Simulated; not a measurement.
Cu2Zn: results and run times by method

Cu2Zn has 3 atoms, and is taken here as neutral and with spin multiplicity 3, which need not be its ground state. A run at the PBE0-D4/def2-TZVPD level (147 basis functions) needed 4.0 s, on 4 threads of an Arm Neoverse V2. Every run below took under ten seconds.

Neighbour distances: Cu–Zn 2.55 to 2.56 Å, Cu–Cu 2.31 Å. Single points, computed with an electronic-structure code. Settings: def2-TZVPD (147 functions); unrestricted; no search from other starts. Each one ran with 4 threads of an Arm Neoverse V2.

Method     Energy (hartree)  Wall time  Notes
PBE-D4     −5059.69146       2.9 s      started from an earlier run
r²SCAN-D4  −5060.38831       6.0 s      started from an earlier run
PBE0-D4    −5059.68814       4.0 s

No ratio to PBE-D4 is drawn for r²SCAN-D4 or PBE0-D4, because of different settings or a start from an earlier run.

The PBE0-D4 run was launched with:
    dft run in.yaml --threads 4 --pin off --events-out ev --progress --plain --max-ram 3916MiB

Times are wall-clock times, each measured once on a host shared with other jobs, which makes it rough. The times of the program are those of a development build of December 2026. The results hold for the settings shown, and need not be converged.
